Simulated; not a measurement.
Zn4Te3S at 2 levels of theory: results, times and hardware

The system is a crystal of composition Zn4Te3S. A run at the r²SCAN level (8 atoms, 4×4×6 k mesh) finished in 15 s, on 4 threads of an Arm Neoverse V2. Every run below took under a minute.

Cell: 8 atoms, space group Cmmm, edges of 6.878, 6.878 and 3.868 Å, angles of 90°, 90° and 108.5°, 21.69 Å³ per atom. Single points with forces, stress and bands on a path, computed with an electronic-structure code. Settings: a 4×4×6 k mesh; no spin polarisation. Hardware for each run: 4 threads of an Arm Neoverse V2.

Method  Basis        Gap (eV)  Pressure (GPa)  Largest force (eV/Å)  Wall time  Notes
PBE     PAW, 420 eV  none      1.4             0.074                 14 s
r²SCAN  PAW, 500 eV  none      0.0             0.003                 15 s       also fields on a grid

No cost ratio is given, since the runs differ in settings.

Starting cell: 8 atoms, space group Cmmm, edges of 6.933, 6.933 and 3.892 Å, angles of 90°, 90° and 108.6°, 22.17 Å³ per atom. Relaxation of cell and atoms, computed with an electronic-structure code. Settings: plane waves to 500 eV with PAW; a 4×4×6 k mesh; no spin polarisation. r²SCAN took 58 s on 4 threads of an Arm Neoverse V2. Result: relaxed volume 21.69 Å³/atom, no gap.

The r²SCAN (single point) run was launched with:
    dft run input.yaml --threads 4 --pin off --max-ram 5529MiB --backend cpu --events-out ev --progress --plain --runs-dir out

Each time is the wall time of a single run on a host shared with other jobs, which makes it rough. The program was a development build of December 2026, and later builds may differ in speed. Results belong to these settings; their convergence is not shown here.
